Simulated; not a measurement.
# Ba8Hf7CrO24: results and run times by method

The system is a supercell of composition Ba8Hf7CrO24 with a charge of −1 per cell. A run at the r²SCAN level (40 atoms, 1×1×1 shifted k mesh) took 4.6 s, on one NVIDIA GB200 GPU and 8 threads of an Arm Neoverse V2. Every run below took under ten seconds.

Cell: 40 atoms, edges of 8.315 Å, angles of 90°, 14.37 Å³ per atom. Single point with forces, populations and analysis of states, computed with an electronic-structure code. Settings: plane waves to 500 eV with PAW; a 1×1×1 shifted k mesh; spin-polarised; symmetry off. r²SCAN took 4.6 s on one NVIDIA GB200 GPU and 8 threads of an Arm Neoverse V2. Result: gap 3.44 eV, largest force 0.132 eV/Å, net moment 3.00 μB.

Starting cell: 40 atoms, edges of 8.315 Å, angles of 90°, 14.37 Å³ per atom. Its atoms' positions may differ from those above. Relaxation of the atoms, computed with an electronic-structure code. Further output: populations. Settings: plane waves to 420 eV with PAW; a 1×1×1 shifted k mesh; spin-polarised; symmetry off. PBEsol took 4.8 s on one NVIDIA GB200 GPU and 8 threads of an Arm Neoverse V2. Result: gap 2.33 eV, net moment 3.00 μB.

The r²SCAN run was launched with `dft run in.yaml --threads 8 --pin off --max-ram 118750MiB --runs-dir r --events-out ev --progress --plain --backend cuda --devices 0, --max-vram 170GiB`.

Times are wall-clock times, each measured once on a host shared with other jobs, which makes it rough. Other jobs may have used the GPU too. The program was a development build of December 2026, and later builds may differ in speed. With spin, its times can include a search for a lower state. Gaps lie between the cell's highest filled and lowest empty level on the k mesh. The 1×1×1 mesh is coarse, and a denser one would cost more. Results belong to these settings; their convergence is not shown here.
